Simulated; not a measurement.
# How long does HSE06 take for Al16CN14?

The system is a supercell of composition Al16CN14 with a charge of −1 per cell. A run at the HSE06 level (31 atoms, 1×1×1 shifted k mesh) finished in 25 s, on 8 threads of an Arm Neoverse V2, building on an earlier run. Every run below took under a minute.

Cell: 31 atoms, edges of 6.260, 6.260 and 10.035 Å, angles of 90°, 90° and 120°, 10.98 Å³ per atom. Single points with forces, computed with an electronic-structure code. Settings: a 1×1×1 shifted k mesh; spin-polarised; total moment held. Each run used 8 threads of an Arm Neoverse V2.
- PBE (plane waves to 550 eV with PAW (an earlier set)): 3.9 s; gap 0.98 eV, largest force 0.032 eV/Å, net moment 1.00 μB
- r²SCAN (plane waves to 500 eV with PAW (an earlier set)): 7.7 s; gap 1.55 eV, largest force 0.218 eV/Å, net moment 1.00 μB
- HSE06 (plane waves to 420 eV with PAW (an earlier set); started from an earlier run; also populations, field gradients and analysis of states): 25 s; gap 1.93 eV, largest force 0.265 eV/Å, net moment 1.00 μB

No ratio to PBE is drawn for r²SCAN or HSE06, since the runs differ in settings. At one k point in this cell, the results of HSE06 may be off.

The HSE06 run was launched with `dft run input.yaml --threads 8 --pin off --max-ram 19783MiB --backend cpu --events-out ev --progress --plain --runs-dir out`.

Each time is the wall time of a single run on a shared host, where other jobs can slow it. The program was a development build of December 2026, and later builds may differ in speed. With spin, its times can include a search for a lower state. Gaps lie between the cell's highest filled and lowest empty level on the k mesh. The 1×1×1 mesh is coarse, and a denser one would cost more. The results hold for the settings shown, and need not be converged.
